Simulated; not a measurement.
# The cost of calculations on MoZnN2

The system is a crystal of composition MoZnN2. A relaxation of cell and atoms at the r²SCAN level (8 atoms, 15×15×4 k mesh) finished in 6.7 min, on 1 thread of an Arm Neoverse V1.

Starting cell: 8 atoms, space group P6_3mc, edges of 2.931, 2.931 and 11.512 Å, angles of 90°, 90° and 120°, 10.71 Å³ per atom. Relaxations of cell and atoms, run with an electronic-structure code. Settings: no spin polarisation.
- PBE (plane waves to 420 eV with PAW; 12×12×4 mesh): 2.0 min on 1 thread of an Arm Neoverse N1; relaxed volume 10.70 Å³/atom, no gap
- r²SCAN (plane waves to 500 eV with PAW; 15×15×4 mesh): 6.7 min on 1 thread of an Arm Neoverse V1; relaxed volume 10.50 Å³/atom, gap 0.13 eV

No ratio is drawn from the two times, since the runs differ in hardware and settings.

The r²SCAN run was launched with `dft run input.yaml --threads 1 --pin off --max-ram 2560MiB --backend cpu --events-out ev --progress --plain --runs-dir out`.

Each time is the wall time of a single run on a host shared with other jobs, which makes it rough. The times of the program are those of a development build of December 2026. Gaps are read on the k mesh, which can miss the band edges. The results hold for the settings shown, and need not be converged.
